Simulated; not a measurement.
# C3H6BrNSi: results and run times by method

C3H6BrNSi (SMILES C[Si](C)(Br)C#N) has 12 atoms, and is taken here as neutral and with spin multiplicity 1. A run at the CCSD(T)/def2-SVP level (136 basis functions) finished in 12 s, on 2 threads of an Intel Xeon 6975P-C (Granite Rapids). Every run below took under a minute.

Neighbour distances: Si–Br 2.25 Å, Si–C 1.87 Å, C–N 1.17 Å, C–H 1.11 Å. Single points, run with an electronic-structure code. Hardware for each run: 2 threads of an Intel Xeon 6975P-C (Granite Rapids).

| Method | Basis | Energy (hartree) | Correlation energy (hartree) | Wall time | Notes |
| --- | --- | --- | --- | --- | --- |
| MP2 | def2-TZVPP (298 functions) | −3034.14151 | −1.08461 | 8.7 s | 18 frozen orbitals |
| CCSD(T) | def2-SVP (136 functions) | −3033.40567 | −0.96611 | 12 s | 18 frozen orbitals |

No cost ratio is given, since the runs differ in settings.

Another geometry was used too. Neighbour distances: Si–Br 2.25 Å, Si–C 1.87 to 1.89 Å, C–N 1.14 Å, C–H 1.09 Å. Single point, computed with an electronic-structure code. Settings: def2-SVP (136 functions); no search from other starts. r²SCAN-D4 took 1.6 s on 2 threads of an Intel Xeon 6975P-C (Granite Rapids). Result: energy −3035.73114 hartree, HOMO–LUMO gap 6.09 eV.

The CCSD(T)/def2-SVP run was launched with `dft run input.yaml --threads 2 --pin off --max-ram 5220MiB --events-out events.jsonl --progress --plain --runs-dir runs`.

Each time is the wall time of a single run on a host shared with other jobs, which makes it rough. The times of the program are those of a development build of December 2026. Unless noted, its times include a search for a lower state from other starts. Results belong to these settings; their convergence is not shown here.
